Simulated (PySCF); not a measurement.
The cost of calculations on C3H6CaS

C3H6CaS has 11 atoms, and is taken here with a charge of +2 and with spin multiplicity 1. A run at the M06-2X/def2-TZVP level (202 basis functions) took 51 s in PySCF, on 1 thread of an Intel Xeon at 2.5 GHz.

Neighbour distances include: Ca–S 2.73 Å, C–S 1.80 Å, C–C 1.50 to 1.51 Å, S–H 1.37 Å. Single points, run with PySCF 2.14.0 (with in-house routines). Settings: density fitting. Hardware for each run: 1 thread of an Intel Xeon at 2.5 GHz.

Method  Basis                      Energy (hartree)  HOMO–LUMO gap (eV)  Wall time
B97-2   6-31G* (104 functions)     −1193.08900       4.62                7.6 s
M06-2X  def2-TZVP (202 functions)  −1193.05723       6.56                51 s

No ratio is drawn from the two times, since the runs differ in settings.

Times are wall-clock times, each measured once on a shared host, where other jobs can slow it. The results hold for the settings shown, and need not be converged.
